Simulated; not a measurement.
# How long does CCSD(T) take for C3H7GeNS?

C3H7GeNS (SMILES N#CC[CH2][GeH2][SH]) has 13 atoms, and is taken here as neutral and with spin multiplicity 1. A run at the CCSD(T)/def2-SVP level (141 basis functions) needed 40 s, on 2 threads of an Intel Xeon at 2.7 GHz. Every run below took under a minute.

Neighbour distances include: Ge–S 2.25 Å, Ge–C 1.98 Å, C–N 1.16 Å, C–C 1.46 to 1.54 Å. Single points, computed with an electronic-structure code. Each one ran with 2 threads of an Intel Xeon at 2.7 GHz.

| Method | Basis | Energy (hartree) | Correlation energy (hartree) | Wall time | Notes |
| --- | --- | --- | --- | --- | --- |
| MP2 | def2-TZVPP (312 functions) | −2646.24256 | −1.11961 | 15 s | 18 frozen orbitals |
| CCSD(T) | def2-SVP (141 functions) | −2645.53365 | −1.00787 | 40 s | 18 frozen orbitals |

No cost ratio is given, since the runs differ in settings.

Another geometry was used too. Neighbour distances include: Ge–S 2.21 Å, Ge–C 2.00 Å, C–N 1.14 Å, C–C 1.44 to 1.53 Å. Single point, run with an electronic-structure code. Settings: def2-SVP (141 functions); no search from other starts. r²SCAN-D4 took 2.7 s on 2 threads of an Intel Xeon at 2.7 GHz. Result: energy −2647.83352 hartree.

The CCSD(T)/def2-SVP run was launched with `dft run input.yaml --threads 2 --pin off --max-ram 5220MiB --events-out events.jsonl --progress --plain --runs-dir runs`.

Times are wall-clock times, each measured once on a host shared with other jobs, which makes it rough. The program was a development build of December 2026, and later builds may differ in speed. Unless noted, its times include a search for a lower state from other starts. The results hold for the settings shown, and need not be converged.
